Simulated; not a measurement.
# Timings for C6O12: PBE and PBE0

C6O12 (SMILES O=C=O.O=C=O.O=C=O.O=C=O.O=C=O.O=C=O) has 18 atoms, and is taken here as neutral and with spin multiplicity 1. A geometry optimisation at the PBE0-D4/def2-TZVP level (558 basis functions) finished in 4.2 min, on 8 threads of an Arm Neoverse V2.

Neighbour distances at the start: C–O 1.17 to 1.18 Å. No bond of normal length joins its 6 pieces, which come within 2.94 Å. Geometry optimisation, run with an electronic-structure code. Settings: def2-TZVP (558 functions). PBE0-D4 took 4.2 min on 8 threads of an Arm Neoverse V2. Result: energy −1130.82634 hartree, dipole 0.21 D.

Neighbour distances at the start: C–O 1.14 to 1.15 Å. No bond of normal length joins its 6 pieces, which come within 2.81 Å. Geometry optimisation, run with an electronic-structure code. Settings: def2-SVP (252 functions). PBE-D4 took 30 s on 8 threads of an Intel Xeon 6975P-C (Granite Rapids). Result: energy −1129.57668 hartree, dipole 0.11 D.

The PBE0-D4/def2-TZVP run was launched with `dft run input.yaml --threads 8 --pin off --max-ram 22528MiB --backend cpu --events-out ev --progress --plain --runs-dir out`.

Each time is the wall time of a single run on a shared host, where other jobs can slow it. The times of the program are those of a development build of December 2026. Unless noted, its times include a search for a lower state from other starts. The results hold for the settings shown, and need not be converged.
